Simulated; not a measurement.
Timings for CB: PBE, full CI and more

CB has 2 atoms, and is taken here with a charge of +1 and with spin multiplicity 3, which need not be its ground state. A run at the full CI/aug-cc-pVDZ level (46 basis functions) took 52 s, on one NVIDIA H100 GPU and 1 thread of an AMD EPYC 7R13 (Zen 3). Every run below took under a minute.

Neighbour distances: B–C 1.49 Å. Single points, computed with an electronic-structure code.

Method               Basis                       Energy (hartree)  Correlation energy (hartree)  Wall time  Hardware                                           Notes
PBE                  cc-pVTZ (60 functions)      −62.20087         –                             0.66 s     1 thread, AMD EPYC 9R45 (Zen 5)                    unrestricted
r²SCAN               cc-pVTZ (60 functions)      −62.26399         –                             4.3 s      1 thread, AMD EPYC 7R13 (Zen 3)                    unrestricted
HF                   cc-pVTZ (60 functions)      −62.01200         –                             0.87 s     1 thread, AMD EPYC 9R45 (Zen 5)                    unrestricted
B3LYP                cc-pVTZ (60 functions)      −62.29454         –                             0.96 s     1 thread, AMD EPYC 9R45 (Zen 5)                    unrestricted
HSE06                cc-pVTZ (60 functions)      −62.20598         –                             1.1 s      1 thread, AMD EPYC 9R45 (Zen 5)                    unrestricted
ωB97X-V              cc-pVTZ (60 functions)      −62.26694         –                             1.2 s      1 thread, AMD EPYC 9R45 (Zen 5)                    unrestricted
B2PLYP               cc-pVTZ (60 functions)      −62.23390         –                             0.96 s     1 thread, AMD EPYC 9R45 (Zen 5)                    2 frozen orbitals; unrestricted
MP2                  def2-SVPD (40 functions)    −61.98305         −0.10341                      0.33 s     1 thread, AMD EPYC 9R45 (Zen 5)                    no frozen orbitals; restricted open-shell
RPA@PBE              cc-pVTZ (60 functions)      −62.25146         −0.28251                      0.87 s     1 thread, AMD EPYC 9R45 (Zen 5)                    2 frozen orbitals; unrestricted
FIC-NEVPT4(SD)(4,5)  def2-SVP (28 functions)     −62.04728         –                             0.24 s     1 thread, AMD EPYC 9R45 (Zen 5)                    frozen core; restricted open-shell; no search from other starts
CCSD                 def2-mTZVP (38 functions)   −62.15380         −0.14421                      0.39 s     1 thread, AMD EPYC 9R45 (Zen 5)                    no frozen orbitals; unrestricted
full CI              aug-cc-pVDZ (46 functions)  −62.12455         –                             52 s       1 × NVIDIA H100 + 1 thread, AMD EPYC 7R13 (Zen 3)  2 frozen orbitals; restricted open-shell

No ratio to PBE/cc-pVTZ is drawn for the higher levels, because of different hardware or settings or searches for a lower state. ⟨S²⟩ of the unrestricted determinant reaches 2.94, against 2.00 for a pure spin state. The T1 diagnostic reaches 0.050, so coupled cluster is less dependable here than usual.

The full CI/aug-cc-pVDZ run was launched with:
    dft run in.yaml --threads 1 --pin off --events-out ev --progress --plain --max-ram 16896MiB --backend cuda --devices 0, --max-vram 18GiB

Times are wall-clock times, each measured once on a host shared with other jobs, which makes it rough. Other jobs may have used the GPU too. The program was a development build of December 2026, and later builds may differ in speed. Unless noted, its times include a search for a lower state from other starts. Results belong to these settings; their convergence is not shown here.
